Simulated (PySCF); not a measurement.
# C6H11B: results and run times by method

C6H11B (SMILES C#CB(CC)CC) has 18 atoms, and is taken here as neutral and with spin multiplicity 1. An NMR calculation at the PBE0/pcSseg-1 level (174 basis functions) finished in 87 s in PySCF, on 1 thread of an Intel Xeon at 2.5 GHz.

Neighbour distances: C–C 1.22 to 1.54 Å, B–C 1.53 to 1.58 Å, C–H 1.08 to 1.10 Å. NMR calculations, computed with PySCF 2.14.0 (with in-house routines). Settings: pcSseg-1 (174 functions); density fitting. Hardware for each run: 1 thread of an Intel Xeon at 2.5 GHz.
- KT2: 88 s; mean C shielding 136.9 ppm, mean H shielding 29.72 ppm, HOMO–LUMO gap 3.87 eV
- PBE0 (also field gradients and fields on a grid): 87 s; mean C shielding 136.8 ppm, mean H shielding 29.88 ppm, HOMO–LUMO gap 6.04 eV

No cost ratio is given, since the runs differ in settings.

Each time is the wall time of a single run on a host shared with other jobs, which makes it rough. The results hold for the settings shown, and need not be converged.
